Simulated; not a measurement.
# C4H9Cu: results and run times by method

C4H9Cu (SMILES CC(C)[CH2][Cu]) has 14 atoms, and is taken here as neutral and with spin multiplicity 1. A run at the CCSD(T)/def2-SVP level (132 basis functions) finished in 40 s, on 2 threads of an Intel Xeon Platinum 8259CL (Cascade Lake). Every run below took under a minute.

Neighbour distances: Cu–C 1.91 Å, C–C 1.52 Å, C–H 1.10 to 1.11 Å. Single points, computed with an electronic-structure code. Each run used 2 threads of an Intel Xeon Platinum 8259CL (Cascade Lake).

| Method | Basis | Energy (hartree) | Correlation energy (hartree) | HOMO–LUMO gap (eV) | Dipole (D) | Wall time | Notes |
| --- | --- | --- | --- | --- | --- | --- | --- |
| PBE0 | def2-SVPD (186 functions) | −1797.56705 | – | 4.25 | 1.78 | 9.6 s | also forces |
| MP2 | def2-TZVPP (314 functions) | −1797.25498 | −1.59492 | – | – | 15 s | 9 frozen orbitals |
| CCSD(T) | def2-SVP (132 functions) | −1796.29499 | −1.03429 | – | – | 40 s | 9 frozen orbitals |

No ratio to PBE0/def2-SVPD is drawn for MP2/def2-TZVPP or CCSD(T)/def2-SVP, since the runs differ in settings.

Another geometry was used too. Neighbour distances: Cu–C 1.96 Å, C–C 1.53 to 1.54 Å, C–H 1.09 to 1.10 Å. Single point, computed with an electronic-structure code. Settings: def2-SVP (132 functions); no search from other starts. r²SCAN-D4 took 3.3 s on 2 threads of an Intel Xeon Platinum 8259CL (Cascade Lake). Result: energy −1797.86583 hartree.

The CCSD(T)/def2-SVP run was launched with `dft run input.yaml --threads 2 --pin off --max-ram 4350MiB --events-out events.jsonl --progress --plain --runs-dir runs`.

Times are wall-clock times, each measured once on a host shared with other jobs, which makes it rough. The program was a development build of December 2026, and later builds may differ in speed. Unless noted, its times include a search for a lower state from other starts. Results belong to these settings; their convergence is not shown here.
